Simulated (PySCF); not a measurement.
# NdB2H8 at 2 levels of theory: results, times and hardware

NdB2H8 has 11 atoms, and is taken here as neutral and with spin multiplicity 1. A run at the TPSS level (99 basis functions) needed 18 s in PySCF, on 2 threads of an Intel Xeon Platinum 8259CL (Cascade Lake), building on an earlier run. Every run below took under a minute.

Neighbour distances: Nd–B 2.67 Å, Nd–H 2.48 to 2.49 Å, B–H 1.21 to 1.26 Å. Single points with forces, computed with PySCF 2.14.0. Settings: Nd lcecp-0-SVP with ECP50, B def2-SVP, H def2-SVP (99 functions); density fitting; 4 f electrons in the core, outside the multiplicity; started from an earlier run. Hardware for each run: 2 threads of an Intel Xeon Platinum 8259CL (Cascade Lake).
- PBE: 12 s; energy −82.16596 hartree, HOMO–LUMO gap 4.16 eV, dipole 0.63 D
- TPSS: 18 s; energy −82.32567 hartree, HOMO–LUMO gap 4.64 eV, dipole 0.64 D

No ratio is drawn from the two times, because of a start from an earlier run.

The TPSS run was launched with `OMP_NUM_THREADS=2 python run.py`.

Each time is the wall time of a single run on a host shared with other jobs, which makes it rough. Results belong to these settings; their convergence is not shown here.
